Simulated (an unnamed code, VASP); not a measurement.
WHg3N4 at 2 levels of theory: results, times and hardware

The system is a crystal of composition WHg3N4. A relaxation of cell and atoms at the r²SCAN+rVV10 level (8 atoms, 8×8×4 k mesh) took 2.1 min in the unnamed code, on 4 threads of an Arm Neoverse V1.

Starting cell: 8 atoms, space group C2/m, edges of 6.312, 6.312 and 6.498 Å, angles of 97.5°, 97.5° and 28.4°, 15.25 Å³ per atom. Relaxation of cell and atoms, computed with the unnamed code. Settings: plane waves to 500 eV with PAW; an 8×8×4 k mesh; no spin polarisation. r²SCAN+rVV10 took 2.1 min on 4 threads of an Arm Neoverse V1. Result: relaxed volume 15.21 Å³/atom, no gap.

The cell is the same as at the start above. Single point with forces, stress and fields on a grid, computed with VASP 6.6.1. Settings: plane waves to 600 eV with PAW (Hg, N, W_sv); a 6×6×4 k mesh; no spin polarisation; PBEsol. Result: no gap, pressure 1.7 GPa, largest force 0.161 eV/Å.

The r²SCAN+rVV10 run was launched with:
    dft run input.yaml --threads 4 --pin off --max-ram 4608MiB --backend cpu --events-out ev --progress --plain --runs-dir out

Each time is the wall time of a single run on a shared host, where other jobs can slow it. The times of the unnamed code are those of a development build of December 2026. The results hold for the settings shown, and need not be converged.
